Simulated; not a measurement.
# How long does CCSD(T) take for C6H3BN2?

C6H3BN2 (SMILES N#CC1=CBC=C1C#N) has 12 atoms, and is taken here as neutral and with spin multiplicity 1. A run at the CCSD(T)/def2-SVP level (141 basis functions) finished in 33 s, on 2 threads of an Intel Xeon Platinum 8375C (Ice Lake).

Neighbour distances include: C–N 1.16 Å, C–C 1.35 to 1.54 Å, B–C 1.58 Å, C–H 1.09 Å. Single points, computed with an electronic-structure code. Each run used 2 threads of an Intel Xeon Platinum 8375C (Ice Lake).
- MP2 (def2-TZVPP, 321 functions; 9 frozen orbitals): 14 s; energy −363.95883 hartree, correlation energy −1.36835 hartree
- CCSD(T) (def2-SVP, 141 functions; 9 frozen orbitals): 33 s; energy −363.40828 hartree, correlation energy −1.22548 hartree

No ratio is drawn from the two times, since the runs differ in settings.

Another geometry was used too. Neighbour distances include: C–N 1.15 Å, C–C 1.35 to 1.51 Å, B–C 1.57 Å, C–H 1.08 Å. Single point, computed with an electronic-structure code. Settings: def2-SVP (141 functions); no search from other starts. r²SCAN-D4 took 2.4 s on 2 threads of an Intel Xeon Platinum 8375C (Ice Lake). Result: energy −364.20672 hartree, HOMO–LUMO gap 1.78 eV.

The CCSD(T)/def2-SVP run was launched with `dft run input.yaml --threads 2 --pin off --max-ram 5220MiB --events-out events.jsonl --progress --plain --runs-dir runs`.

Times are wall-clock times, each measured once on a host shared with other jobs, which makes it rough. The program was a development build of December 2026, and later builds may differ in speed. Unless noted, its times include a search for a lower state from other starts. The results hold for the settings shown, and need not be converged.
